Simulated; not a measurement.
# Timings for C2H2OSi: PBE, CCSD(T) and more

C2H2OSi has 6 atoms, and is taken here as neutral and with spin multiplicity 1. A run at the CCSD(T)/def2-TZVPP level (163 basis functions) took 24 s, on 2 threads of an Arm Neoverse V1.

Neighbour distances include: Si–O 1.51 Å, Si–C 1.80 Å, C–C 1.21 Å, Si–H 1.48 Å. Single points, run with an electronic-structure code. Settings: def2-TZVPP (163 functions). Hardware for each run: 2 threads of an Arm Neoverse V1.
- PBE-D4: 1.4 s; energy −441.81833 hartree
- r²SCAN-D4: 2.9 s; energy −442.03117 hartree
- B3LYP-D4: 1.9 s; energy −442.17236 hartree
- PBE0-D4: 1.8 s; energy −441.83917 hartree, HOMO–LUMO gap 5.84 eV
- ωB97M-V: 5.5 s; energy −442.07410 hartree
- CCSD(T) (8 frozen orbitals): 24 s; energy −441.39830 hartree, correlation energy −0.69027 hartree

At the same numerical settings on the same kind of machine, r²SCAN-D4 took about 2.0 times as long as PBE-D4, ωB97M-V about 3.8 times and CCSD(T) about 16 times.

The CCSD(T) run was launched with `dft run in.yaml --threads 2 --pin off --events-out ev --progress --plain --max-ram 4352MiB`.

Times are wall-clock times, each measured once on a shared host, where other jobs can slow it. The times of the program are those of a development build of December 2026. Unless noted, its times include a search for a lower state from other starts. Results belong to these settings; their convergence is not shown here.
